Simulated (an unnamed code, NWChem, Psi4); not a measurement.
# How long does CCSD(T) take for C3H8S?

C3H8S (SMILES CCCS) has 12 atoms, and is taken here as neutral and with spin multiplicity 3, which need not be its ground state. A run at the CCSD(T)/def2-SVP level (100 basis functions) needed 3.1 min in the unnamed code, on 1 thread of an Arm Neoverse V1.

Neighbour distances: C–S 1.81 Å, C–C 1.52 Å, S–H 1.34 Å, C–H 1.09 to 1.10 Å. Single points, run with the unnamed code. Settings: def2-SVP (100 functions); unrestricted. Hardware for each run: 1 thread of an Arm Neoverse V1.

| Method | Energy (hartree) | Correlation energy (hartree) | Wall time | Notes |
| --- | --- | --- | --- | --- |
| BLYP | −516.81918 | – | 18 s |  |
| PBE | −516.56461 | – | 16 s |  |
| r²SCAN | −516.80413 | – | 32 s |  |
| HF | −515.37878 | – | 13 s |  |
| B3LYP | −516.92841 | – | 24 s |  |
| PBE0 | −516.62258 | – | 30 s |  |
| ωB97M-V | −516.79215 | – | 4.1 min |  |
| B2PLYP | −516.61098 | – | 24 s | 8 frozen orbitals |
| MP2 | −515.93457 | −0.55579 | 12 s | 8 frozen orbitals |
| RPA@PBE0 | −516.23330 | −0.87606 | 39 s | 8 frozen orbitals |
| CCSD(T) | −516.01607 | −0.63729 | 3.1 min | 8 frozen orbitals |

No ratio to PBE is drawn for the higher levels, because of different settings or searches for a lower state. MP2 gives 87 % of the correlation energy of CCSD(T).

The geometry is the same as above. Single points, run with Psi4 1.11. Settings: def2-SVP (100 functions); unrestricted.

| Method | Energy (hartree) | Correlation energy (hartree) | Dipole (D) | Notes |
| --- | --- | --- | --- | --- |
| PBE | −516.56461 | – | 1.37 | also forces |
| r²SCAN | −516.80416 | – | 1.70 | also forces |
| HF | −515.37878 | – | 2.71 | also forces |
| B3LYP | −516.92841 | – | 1.43 | also forces |
| B2PLYP | −516.61093 | – | – | 8 frozen orbitals; density fitting for correlation |
| MP2 | −515.93457 | −0.55579 | – | 8 frozen orbitals |
| MP3 | −515.98783 | −0.60905 | – | 8 frozen orbitals |
| CCSD | −515.99765 | −0.61887 | – | 8 frozen orbitals |

MP2 gives 90 % of the correlation energy of CCSD.

The geometry is the same as above. Single points, computed with NWChem 7.3.0. Settings: def2-SVP (100 functions); unrestricted.

| Method | Energy (hartree) | Correlation energy (hartree) | Dipole (D) | Notes |
| --- | --- | --- | --- | --- |
| PBE | −516.56461 | – | 1.37 |  |
| M06-L | −516.88448 | – | 1.72 |  |
| HF | −515.37878 | – | 2.71 |  |
| PBE0 | −516.62258 | – | 1.62 |  |
| B2PLYP | −516.61098 | – | – | 8 frozen orbitals |
| MP2 | −515.93457 | −0.55579 | – | 8 frozen orbitals |

The CCSD(T) run was launched with `dft run in.yaml --threads 1 --pin off --max-ram 3480MiB --events-out events.jsonl --progress --plain --runs-dir runs`.

Each time is the wall time of a single run on a shared host, where other jobs can slow it. The unnamed code was a development build of December 2026, and later builds may differ in speed. Unless noted, its times include a search for a lower state from other starts. The results hold for the settings shown, and need not be converged.
